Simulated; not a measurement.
# C2H6Mn at 4 levels of theory: results, times and hardware

C2H6Mn has 9 atoms, and is taken here with a charge of +1 and with spin multiplicity 5, which need not be its ground state. A run at the CCSD(T)/def2-TZVP level (143 basis functions) needed 76 s, on 4 threads of an Arm Neoverse V1, building on an earlier run. Every run below took under five minutes.

Neighbour distances: Mn–C 2.06 Å, C–H 1.10 Å. Single points, computed with an electronic-structure code. Settings: def2-TZVP (143 functions); unrestricted; no search from other starts; started from an earlier run. Each run used 4 threads of an Arm Neoverse V1.

| Method | Energy (hartree) | Correlation energy (hartree) | Wall time | Notes |
| --- | --- | --- | --- | --- |
| PBE-D4 | −1230.17079 | – | 1.9 s |  |
| r²SCAN-D4 | −1230.46184 | – | 3.9 s |  |
| PBE0-D4 | −1230.21332 | – | 2.4 s |  |
| CCSD(T) | −1229.54613 | −0.74563 | 76 s | 7 frozen orbitals |

No ratio to PBE-D4 is drawn for r²SCAN-D4, PBE0-D4 or CCSD(T), because of different settings or a start from an earlier run. ⟨S²⟩ of the unrestricted determinant reaches 7.23, against 6.00 for a pure spin state.

The CCSD(T) run was launched with `dft run in.yaml --threads 4 --pin off --events-out ev --progress --plain --max-ram 3916MiB`.

Times are wall-clock times, each measured once on a shared host, where other jobs can slow it. The times of the program are those of a development build of December 2026. The results hold for the settings shown, and need not be converged.
